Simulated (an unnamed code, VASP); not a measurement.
# Cd6Zn4Se10: results and run times by method

The system is an interface cell of composition Cd6Zn4Se10. A run at the HSE06 level (20 atoms, 4×4×1 k mesh) needed 34 s in the unnamed code, on one NVIDIA H100 GPU and 4 threads of an AMD EPYC 7R13 (Zen 3).

Cell: 20 atoms, edges of 3.983, 3.983 and 31.327 Å, angles of 90°. Single point with forces, populations and analysis of states, run with the unnamed code. Settings: plane waves to 420 eV with PAW; a 4×4×1 k mesh; no spin polarisation. HSE06 took 34 s on one NVIDIA H100 GPU and 4 threads of an AMD EPYC 7R13 (Zen 3). Result: gap 1.62 eV, largest force 0.060 eV/Å.

The cell is the same as above. Single point with forces and stress, run with VASP 6.6.1. Settings: plane waves to 400 eV with PAW (Cd, Se, Zn); a 6×6×1 k mesh; no spin polarisation; PBEsol with 1 MPI rank on an Intel Xeon. Result: gap 0.53 eV, largest force 0.024 eV/Å.

The HSE06 run was launched with `dft run in.yaml --threads 4 --pin off --max-ram 38950MiB --runs-dir r --events-out ev --progress --plain --backend cuda --devices 0, --max-vram 37GiB`.

Each time is the wall time of a single run on a host shared with other jobs, which makes it rough. Other jobs may have used the GPU too. The times of the unnamed code are those of a development build of December 2026. Gaps lie between the cell's highest filled and lowest empty level on the k mesh. Results belong to these settings; their convergence is not shown here.
